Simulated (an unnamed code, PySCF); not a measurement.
# CH11NSi3 at 4 levels of theory: results, times and hardware

CH11NSi3 (SMILES C[SiH]([SiH3])[SiH2]N) has 16 atoms, and is taken here as neutral and with spin multiplicity 1. A run at the CCSD(T)/def2-SVP level (137 basis functions) finished in 26 s in the unnamed code, on 2 threads of an Arm Neoverse V2.

Neighbour distances include: Si–Si 2.35 Å, Si–N 1.74 Å, Si–C 1.90 Å, Si–H 1.49 to 1.51 Å. Single points, computed with the unnamed code. Hardware for each run: 2 threads of an Arm Neoverse V2.
- MP2 (def2-TZVPP, 342 functions; 17 frozen orbitals): 15 s; energy −966.39732 hartree, correlation energy −0.77714 hartree
- CCSD(T) (def2-SVP, 137 functions; 17 frozen orbitals): 26 s; energy −965.92593 hartree, correlation energy −0.72738 hartree

No ratio is drawn from the two times, since the runs differ in settings.

Another geometry was used too. Neighbour distances include: Si–Si 2.32 Å, Si–N 1.73 Å, Si–C 1.91 Å, Si–H 1.47 to 1.49 Å. NMR calculation with field gradients, computed with PySCF 2.14.0 (with in-house routines). Settings: pcSseg-1 (161 functions); density fitting; PBE0. Result: mean C shielding 195.5 ppm, mean H shielding 29.45 ppm, HOMO–LUMO gap 7.02 eV.

Another geometry was used too. Neighbour distances include: Si–Si 2.32 Å, Si–N 1.73 Å, Si–C 1.91 Å, Si–H 1.47 to 1.48 Å. Single point, computed with the unnamed code. Settings: def2-SVP (137 functions); no search from other starts. r²SCAN-D4 took 3.6 s on 2 threads of an Arm Neoverse V2. Result: energy −967.48659 hartree, HOMO–LUMO gap 4.88 eV.

The CCSD(T)/def2-SVP run was launched with `dft run input.yaml --threads 2 --pin off --max-ram 5220MiB --events-out events.jsonl --progress --plain --runs-dir runs`.

Times are wall-clock times, each measured once on a host shared with other jobs, which makes it rough. The times of the unnamed code are those of a development build of December 2026. Unless noted, its times include a search for a lower state from other starts. The results hold for the settings shown, and need not be converged.
